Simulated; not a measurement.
# How long does CCSD(T) take for C6H7FN?

C6H7FN (SMILES Cc1cccc(F)[nH+]1) has 15 atoms, and is taken here with a charge of +1 and with spin multiplicity 1. A run at the CCSD(T)/def2-SVP level (147 basis functions) took 39 s, on 4 threads of an Arm Neoverse V1.

Neighbour distances include: C–F 1.30 Å, C–N 1.35 to 1.37 Å, C–C 1.38 to 1.49 Å, N–H 1.02 Å. Single points, run with an electronic-structure code. Hardware for each run: 4 threads of an Arm Neoverse V1.
- PBE0 (def2-SVPD, 219 functions; also forces): 6.3 s; energy −386.51598 hartree, HOMO–LUMO gap 5.87 eV
- MP2 (def2-TZVPP, 346 functions; 8 frozen orbitals): 9.9 s; energy −386.48951 hartree, correlation energy −1.38168 hartree
- CCSD(T) (def2-SVP, 147 functions; 8 frozen orbitals): 39 s; energy −385.88032 hartree, correlation energy −1.21276 hartree

No ratio to PBE0/def2-SVPD is drawn for MP2/def2-TZVPP or CCSD(T)/def2-SVP, since the runs differ in settings.

Another geometry was used too. Neighbour distances include: C–F 1.31 Å, C–N 1.34 to 1.35 Å, C–C 1.37 to 1.48 Å, N–H 1.02 Å. Single point, run with an electronic-structure code. Settings: def2-SVP (147 functions); no search from other starts. r²SCAN-D4 took 2.0 s on 4 threads of an Arm Neoverse V1. Result: energy −386.71673 hartree.

The CCSD(T)/def2-SVP run was launched with `dft run input.yaml --threads 4 --pin off --max-ram 7830MiB --events-out events.jsonl --progress --plain --runs-dir runs`.

Times are wall-clock times, each measured once on a shared host, where other jobs can slow it. The program was a development build of December 2026, and later builds may differ in speed. Unless noted, its times include a search for a lower state from other starts. The results hold for the settings shown, and need not be converged.
